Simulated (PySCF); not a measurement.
Timings for C9H21O3V: ωB97X-D and PBE0

C9H21O3V (SMILES CC(C)(C)[O][V]([CH3])(=[O])[O]C(C)(C)C) has 34 atoms, and is taken here as neutral and with spin multiplicity 1. An NMR calculation at the PBE0/pcSseg-1 level (354 basis functions) needed 2.2 min in PySCF, on 2 threads of an Intel Xeon Platinum 8488C (Sapphire Rapids). Every run below took under five minutes.

Neighbour distances include: V–O 1.56 to 1.73 Å, V–C 2.01 Å, C–O 1.42 to 1.43 Å, C–C 1.52 to 1.53 Å. NMR calculations, run with PySCF 2.14.0 (with in-house routines). Settings: pcSseg-1 (354 functions); density fitting. Each one ran with 2 threads of an Intel Xeon Platinum 8488C (Sapphire Rapids).

Method   Mean C shielding (ppm)  Mean H shielding (ppm)  HOMO–LUMO gap (eV)  Wall time  Notes
PBE0     138.9                   29.81                   6.24                2.2 min    also a triplet excitation and fields on a grid
ωB97X-D  139.5                   29.94                   9.95                2.3 min

No cost ratio is given, since the runs differ in settings.

Each time is the wall time of a single run on a host shared with other jobs, which makes it rough. The results hold for the settings shown, and need not be converged.
